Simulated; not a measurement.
# Ga4As4: results and run times by method

The system is an interface cell of composition Ga4As4. A run at the HSE06 level (8 atoms, 3×4×2 k mesh) took 13 s, on one NVIDIA H100 GPU and 2 threads of an AMD EPYC 7R13 (Zen 3).

Cell: 8 atoms, edges of 6.570, 3.989 and 6.904 Å, angles of 90°. Single points with forces, populations and analysis of states, computed with an electronic-structure code. Settings: a 3×4×2 k mesh; no spin polarisation. Hardware for each run: one NVIDIA H100 GPU and 2 threads of an AMD EPYC 7R13 (Zen 3).

| Method | Basis | Gap (eV) | Largest force (eV/Å) | Wall time |
| --- | --- | --- | --- | --- |
| r²SCAN | PAW, 500 eV | 1.01 | 0.038 | 3.4 s |
| HSE06 | PAW, 420 eV | 1.42 | 0.032 | 13 s |

No cost ratio is given, since the runs differ in settings.

The HSE06 run was launched with `dft run in.yaml --threads 2 --pin off --max-ram 19000MiB --runs-dir r --events-out ev --progress --plain --backend cuda --devices 0, --max-vram 18GiB`.

Each time is the wall time of a single run on a host shared with other jobs, which makes it rough. Other jobs may have used the GPU too. The program was a development build of December 2026, and later builds may differ in speed. Gaps lie between the cell's highest filled and lowest empty level on the k mesh. The results hold for the settings shown, and need not be converged.
